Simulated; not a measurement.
# FeSeO: results and run times by method

The system is a crystal of composition FeSeO. A run at the r²SCAN level (6 atoms, 6×6×10 k mesh) finished in 2.2 min, on 1 thread of an Intel Xeon Platinum 8375C (Ice Lake). Every run below took under five minutes.

Cell: 6 atoms, space group Cmmm, edges of 5.779, 5.779 and 2.889 Å, angles of 90°, 90° and 115.6°, 14.50 Å³ per atom. Single points with forces, stress and populations, run with an electronic-structure code. Settings: a 6×6×10 k mesh; spin-polarised. Each run used 1 thread of an Intel Xeon Platinum 8375C (Ice Lake).
- PBE (plane waves to 420 eV with PAW; started from an earlier run; also bands on a path, DOS and Bader charges): 2.1 min; no gap, pressure 0.0 GPa, net moment 0.45 μB
- r²SCAN (plane waves to 500 eV with PAW): 2.2 min; no gap, pressure 2.8 GPa, net moment 0.71 μB

No ratio is drawn from the two times, since the runs differ in settings.

The r²SCAN run was launched with `dft run input.yaml --threads 1 --pin off --max-ram 2560MiB --backend cpu --events-out ev --progress --plain --runs-dir out`.

Times are wall-clock times, each measured once on a host shared with other jobs, which makes it rough. The program was a development build of December 2026, and later builds may differ in speed. With spin, its times can include a search for a lower state. Some runs may not have reached the lowest state. The results hold for the settings shown, and need not be converged.
